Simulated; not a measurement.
# BSi2H2F: results and run times by method

BSi2H2F (SMILES B[Si](F)=[Si]) has 6 atoms, and is taken here as neutral and with spin multiplicity 1. A run at the r²SCAN-D4/def2-SVP level (74 basis functions) needed 1.2 s, on 1 thread of an Intel Xeon Platinum 8488C (Sapphire Rapids).

Neighbour distances: Si–Si 2.22 Å, Si–F 1.69 Å, B–Si 1.90 Å, B–H 1.18 Å. Single points, computed with an electronic-structure code. Each one ran with 1 thread of an Intel Xeon Platinum 8488C (Sapphire Rapids).

| Method | Basis | Energy (hartree) | HOMO–LUMO gap (eV) | Wall time | Notes |
| --- | --- | --- | --- | --- | --- |
| r²SCAN-D4 | def2-SVP (74 functions) | −704.39298 | 1.04 | 1.2 s | no search from other starts |
| HF | STO-3G (30 functions) | −694.60250 | – | 0.18 s |  |

No cost ratio is given, since the runs differ in settings.

The r²SCAN-D4/def2-SVP run was launched with `dft run input.yaml --threads 1 --pin off --max-ram 2610MiB --events-out events.jsonl --progress --plain --runs-dir runs`.

Each time is the wall time of a single run on a shared host, where other jobs can slow it. The times of the program are those of a development build of December 2026. Unless noted, its times include a search for a lower state from other starts. The results hold for the settings shown, and need not be converged.
